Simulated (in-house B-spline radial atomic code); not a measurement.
[The picture that belongs here is missing.]

The Am⁵⁰⁺ ion in the configuration [He] 2s1 2p6 3s2 3p6 3d10 4s2 4p6 4d10. All numbers are computed, not measured: Dirac-Hartree-Fock, average of configuration, Fermi nucleus, basis-set limit (an in-house B-spline radial code).

The plot shows the radial probability densities P² (large components) of 2s and 4d3/2.

### Which curve belongs to which orbital?

A is 4d3/2; B is 2s. 2s: outer maximum at 0.0461 bohr, ⟨r⟩ = 0.0537 bohr, 1 node, eigenvalue −26.74 keV; 4d3/2: outer maximum at 0.285 bohr, ⟨r⟩ = 0.295 bohr, 1 node, eigenvalue −3049 eV.

Time and hardware: the run behind this took 0.49 s of wall time on one thread (processor not recorded).
